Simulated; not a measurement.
# Timings for C3H6GeO2: r²SCAN and PBE0

C3H6GeO2 (SMILES C=[CH][GeH2][C](=O)O) has 12 atoms, and is taken here as neutral and with spin multiplicity 3, which need not be its ground state. A run at the PBE0/def2-SVPD level (192 basis functions) finished in 9.3 s, on 4 threads of an Arm Neoverse V1.

Neighbour distances include: Ge–C 1.94 to 2.01 Å, C–O 1.20 to 1.35 Å, C–C 1.34 Å, Ge–H 1.54 Å. Single point, run with an electronic-structure code. Settings: def2-SVPD (192 functions); unrestricted. PBE0 took 9.3 s on 4 threads of an Arm Neoverse V1. Result: energy −2344.20332 hartree.

Another geometry was used too. Neighbour distances include: Ge–C 1.95 to 1.99 Å, C–O 1.20 to 1.33 Å, C–C 1.32 Å, Ge–H 1.50 Å. Single point, run with an electronic-structure code. Settings: def2-SVP (132 functions); unrestricted; no search from other starts. r²SCAN-D4 took 3.9 s on 4 threads of an Arm Neoverse V1. Result: energy −2344.59285 hartree.

The PBE0/def2-SVPD run was launched with `dft run input.yaml --threads 4 --pin off --max-ram 7830MiB --events-out events.jsonl --progress --plain --runs-dir runs`.

Times are wall-clock times, each measured once on a host shared with other jobs, which makes it rough. The times of the program are those of a development build of December 2026. Unless noted, its times include a search for a lower state from other starts. Results belong to these settings; their convergence is not shown here.
